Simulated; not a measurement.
# GaGeSiH4Cl: results and run times by method

GaGeSiH4Cl has 8 atoms, and is taken here as neutral and with spin multiplicity 3, which need not be its ground state. A run at the BHLYP/x2c-TZVPPall level (236 basis functions) took 17 s, on 4 threads of an Arm Neoverse V1.

Neighbour distances include: Ga–Ge 2.65 Å, Ge–Cl 2.35 Å, Ga–Cl 2.57 Å, Ge–Si 2.40 Å. Single points, run with an electronic-structure code. Settings: unrestricted. Each one ran with 4 threads of an Arm Neoverse V1.
- PBE (aug-pcseg-2, 310 functions; density fitting): 19 s; energy −4753.10609 hartree
- BHLYP (x2c-TZVPPall, 236 functions; scalar-relativistic): 17 s; energy −4796.70202 hartree

No ratio is drawn from the two times, since the runs differ in settings.

The BHLYP/x2c-TZVPPall run was launched with `dft run in.yaml --threads 4 --pin off --events-out ev --progress --plain --max-ram 10444MiB`.

Each time is the wall time of a single run on a shared host, where other jobs can slow it. The times of the program are those of a development build of December 2026. Unless noted, its times include a search for a lower state from other starts. Results belong to these settings; their convergence is not shown here.
